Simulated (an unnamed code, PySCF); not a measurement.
# What LDA and RPA@PBE cost for C18H12

C18H12 (SMILES c1ccc2c(c1)ccc1c3ccccc3ccc21) has 30 atoms, and is taken here as neutral and with spin multiplicity 1. A run at the RPA@PBE/def2-TZVPP level (726 basis functions) took 6.0 s in the unnamed code, on one NVIDIA H100 GPU and 11 threads of an AMD EPYC 7R13 (Zen 3).

Neighbour distances: C–C 1.35 to 1.44 Å, C–H 1.08 Å. Single points, computed with the unnamed code. Each one ran with one NVIDIA H100 GPU and 11 threads of an AMD EPYC 7R13 (Zen 3).

| Method | Basis | Energy (hartree) | Correlation energy (hartree) | HOMO–LUMO gap (eV) | Wall time | Notes |
| --- | --- | --- | --- | --- | --- | --- |
| LDA | def2-TZVPP (726 functions) | −687.08852 | – | 3.03 | 3.5 s |  |
| BLYP-D4 | def2-TZVPP (726 functions) | −693.22473 | – | 3.03 | 4.1 s |  |
| B97M-V | def2-TZVPP (726 functions) | −693.49246 | – | 3.30 | 4.2 s |  |
| r²SCAN-D4 | def2-TZVPP (726 functions) | −693.04429 | – | 3.26 | 6.5 s | also forces |
| HF | pcseg-2 (708 functions) | −688.84291 | – | – | 15 s | no search from other starts; also forces |
| HSE06-D4 | def2-TZVPP (726 functions) | −692.59533 | – | 3.87 | 3.6 s |  |
| LC-ωPBE | def2-TZVPP (726 functions) | −692.88237 | – | 8.61 | 4.0 s |  |
| PBE0-D4 | def2-TZVPP (726 functions) | −692.63611 | – | 4.59 | 4.1 s |  |
| B2PLYP | def2-TZVPP (726 functions) | −692.81952 | – | – | 6.0 s | 18 frozen orbitals |
| MP2 | def2-TZVPP (726 functions) | −691.69336 | −2.80161 | – | 8.5 s | 18 frozen orbitals |
| RPA@PBE | def2-TZVPP (726 functions) | −693.09735 | −4.35594 | – | 6.0 s | 18 frozen orbitals |
| CCSD(T) | def2-SVP (312 functions) | −690.65448 | −2.50198 | – | 13 s | 18 frozen orbitals |

No ratio to LDA/def2-TZVPP is drawn for the higher levels, because of different settings or a GPU on a shared host.

Another geometry was used too. Neighbour distances: C–C 1.36 to 1.45 Å, C–H 1.09 Å. NMR calculations, run with PySCF 2.14.0 (with in-house routines). Settings: pcSseg-2 (816 functions); density fitting. Each one ran with 2 threads of an Arm Neoverse V1.

| Method | Mean C shielding (ppm) | Mean H shielding (ppm) | HOMO–LUMO gap (eV) |
| --- | --- | --- | --- |
| KT3 | 56.7 | 23.17 | 3.02 |
| PBE0 | 47.7 | 22.73 | 4.53 |

The RPA@PBE/def2-TZVPP run was launched with `dft run in.yaml --threads 11 --pin off --events-out ev --progress --plain --max-ram 174080MiB --backend cuda --devices 0, --max-vram 75GiB`.

Times are wall-clock times, each measured once on a shared host, where other jobs can slow it. The times of the unnamed code are those of a development build of December 2026. Unless noted, its times include a search for a lower state from other starts. Results belong to these settings; their convergence is not shown here.
